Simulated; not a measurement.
Cs4: results and run times by method

Cs4 has 4 atoms, and is taken here with a charge of −1 and with spin multiplicity 2. A run at the CCSD(T)/def2-TZVPD level (128 basis functions) needed 2.1 min, on 4 threads of an Arm Neoverse V1, building on an earlier run. Every run below took under five minutes.

Neighbour distances: Cs–Cs 4.88 to 5.40 Å. Single points, computed with an electronic-structure code. Settings: def2-TZVPD (128 functions); unrestricted; core potential. Each run used 4 threads of an Arm Neoverse V1.

Method   Energy (hartree)  Correlation energy (hartree)  Wall time  Notes
PBE      −80.66191         –                             12 s       no search from other starts; started from an earlier run
r²SCAN   −80.65845         –                             16 s       no search from other starts; started from an earlier run
PBE0     −80.62694         –                             45 s
CCSD(T)  −79.93463         −0.49532                      2.1 min    no frozen orbitals; no search from other starts; started from an earlier run

No ratio to PBE is drawn for r²SCAN, PBE0 or CCSD(T), because of different settings or a start from an earlier run. The highest filled level lies above zero in at least one run, where the extra charge is then held only by the finite basis. ⟨S²⟩ of the unrestricted determinant reaches 2.08, against 0.75 for a pure spin state. The T1 diagnostic reaches 0.062, so coupled cluster is less dependable here than usual.

The CCSD(T) run was launched with:
    dft run in.yaml --threads 4 --pin off --events-out ev --progress --plain --max-ram 3916MiB

Times are wall-clock times, each measured once on a shared host, where other jobs can slow it. The times of the program are those of a development build of December 2026. Unless noted, its times include a search for a lower state from other starts. The results hold for the settings shown, and need not be converged.
